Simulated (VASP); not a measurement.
# WCo14: results and run times by method

The system is a supercell of composition WCo14. A run at the r²SCAN level (15 atoms, 4×4×2 k mesh) needed 74 min in VASP, with 1 MPI rank on an AMD EPYC (Zen 5).

Cell: 15 atoms, edges of 4.985, 4.985 and 8.065 Å, angles of 90°, 90° and 120°, 11.57 Å³ per atom. Single points with forces, stress and populations, run with VASP 6.6.1. Settings: a 4×4×2 k mesh; spin-polarised.

| Method | Basis | Gap (eV) | Pressure (GPa) | Largest force (eV/Å) | Net moment (μB) | Wall time | Hardware |
| --- | --- | --- | --- | --- | --- | --- | --- |
| LDA | PAW (Co, W_sv), 520 eV | none | −17.4 | 0.160 | 18.54 | 28 min | 1 MPI rank, Intel Xeon |
| r²SCAN | PAW (Co, W_sv), 580 eV | none | −2.7 | 0.338 | 22.44 | 74 min | 1 MPI rank, AMD EPYC (Zen 5) |

No ratio is drawn from the two times, since the runs differ in hardware and settings. The time of r²SCAN includes a first step with PBE, which took 24 min.

Each step of the r²SCAN run was launched with `mpirun -np 1 vasp_std > vasp.out`.

Times are wall-clock times, each measured once on a shared host, where other jobs can slow it. The results hold for the settings shown, and need not be converged.
